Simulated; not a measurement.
# What B3LYP5 and PBE0 cost for C13H17FTi

C13H17FTi has 32 atoms, and is taken here with a charge of +1 and with spin multiplicity 2. A run at the PBE0/pcseg-2 level (714 basis functions) needed 7.0 s, on one NVIDIA H100 GPU and 11 threads of an AMD EPYC 7R13 (Zen 3). Every run below took under ten seconds.

Neighbour distances: Ti–F 1.82 Å, Ti–C 2.16 to 2.44 Å, C–C 1.40 to 1.49 Å, C–H 1.08 to 1.09 Å. Single points, run with an electronic-structure code. Settings: unrestricted. Hardware for each run: one NVIDIA H100 GPU and 11 threads of an AMD EPYC 7R13 (Zen 3).
- B3LYP5 (def2-mTZVP, 350 functions): 6.0 s; energy −1454.46939 hartree
- PBE0 (pcseg-2, 714 functions; no search from other starts): 7.0 s; energy −1454.07502 hartree

No ratio is drawn from the two times, since the runs differ in settings.

The PBE0/pcseg-2 run was launched with `dft run in.yaml --threads 11 --pin off --events-out ev --progress --plain --max-ram 110592MiB --backend cuda --devices 0, --max-vram 75GiB`.

Times are wall-clock times, each measured once on a host shared with other jobs, which makes it rough. The times of the program are those of a development build of December 2026. Unless noted, its times include a search for a lower state from other starts. The results hold for the settings shown, and need not be converged.
